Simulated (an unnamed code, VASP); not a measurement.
AgTlS at 2 levels of theory: results, times and hardware

The system is a crystal of composition AgTlS. A relaxation of cell and atoms at the r²SCAN+rVV10 level (6 atoms, 6×6×6 k mesh) needed 4.1 min in the unnamed code, on 2 threads of an AMD EPYC (Zen 3).

Starting cell: 6 atoms, space group R-3m, edges of 9.626 Å, angles of 25.7°, 24.54 Å³ per atom. Relaxation of cell and atoms, computed with the unnamed code. Further output: fields on a grid. Settings: plane waves to 500 eV with PAW; a 6×6×6 k mesh; no spin polarisation. r²SCAN+rVV10 took 4.1 min on 2 threads of an AMD EPYC (Zen 3). Result: relaxed volume 25.02 Å³/atom, gap 0.64 eV.

The cell is the same as at the start above. Single point with forces, stress and fields on a grid, run with VASP 6.6.1. Settings: plane waves to 500 eV with PAW (Ag, S, Tl_d); a 6×6×6 k mesh; no spin polarisation. PBEsol result: gap 0.17 eV, pressure −0.1 GPa.

The r²SCAN+rVV10 run was launched with:
    dft run input.yaml --threads 2 --pin off --max-ram 2211MiB --backend cpu --events-out ev --progress --plain --runs-dir out

Each time is the wall time of a single run on a shared host, where other jobs can slow it. The times of the unnamed code are those of a development build of December 2026. Gaps are read on the k mesh, which can miss the band edges. Results belong to these settings; their convergence is not shown here.
